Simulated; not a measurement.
# The cost of calculations on C5H17N3Si

C5H17N3Si has 26 atoms, and is taken here with a charge of −1 and with spin multiplicity 2. A run at the PBE0-D4/def2-TZVP level (387 basis functions) took 20 s, on 4 threads of an AMD EPYC 9R45 (Zen 5).

Neighbour distances include: Si–N 1.75 Å, Si–C 1.90 Å, C–N 1.45 Å, C–C 1.53 Å. Single points, computed with an electronic-structure code. Settings: def2-TZVP (387 functions); unrestricted; no search from other starts. Each one ran with 4 threads of an AMD EPYC 9R45 (Zen 5).

| Method | Energy (hartree) | Wall time | Notes |
| --- | --- | --- | --- |
| PBE-D4 | −654.07142 | 5.5 s | started from an earlier run |
| B97M-V | −654.58761 | 18 s | started from an earlier run |
| PBE0-D4 | −654.13387 | 20 s |  |

No ratio to PBE-D4 is drawn for B97M-V or PBE0-D4, because of different settings or a start from an earlier run. The highest filled level lies above zero in at least one run, where the extra charge is then held only by the finite basis.

The PBE0-D4 run was launched with `dft run in.yaml --threads 4 --pin off --events-out ev --progress --plain --max-ram 6963MiB`.

Each time is the wall time of a single run on a host shared with other jobs, which makes it rough. The program was a development build of December 2026, and later builds may differ in speed. The results hold for the settings shown, and need not be converged.
